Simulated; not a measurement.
How long does PBE0 take for Ge5Si5?

Ge5Si5 has 10 atoms, and is taken here with a charge of −1 and with spin multiplicity 2. A run at the PBE0-D4/def2-SVP level (250 basis functions) took 44 s, on 4 threads of an Arm Neoverse V1, building on an earlier run.

Neighbour distances: Ge–Ge 2.57 to 2.94 Å, Ge–Si 2.43 to 2.75 Å, Si–Si 2.41 to 2.70 Å. Single points, computed with an electronic-structure code. Settings: def2-SVP (250 functions); unrestricted; no search from other starts; started from an earlier run. Each run used 4 threads of an Arm Neoverse V1.

Method   Energy (hartree)  Wall time
PBE-D4   −11828.75528      16 s
PBE0-D4  −11829.10905      44 s

No cost ratio is given, because of a start from an earlier run.

The PBE0-D4 run was launched with:
    dft run in.yaml --threads 4 --pin off --events-out ev --progress --plain --max-ram 6963MiB

Times are wall-clock times, each measured once on a shared host, where other jobs can slow it. The times of the program are those of a development build of December 2026. Results belong to these settings; their convergence is not shown here.
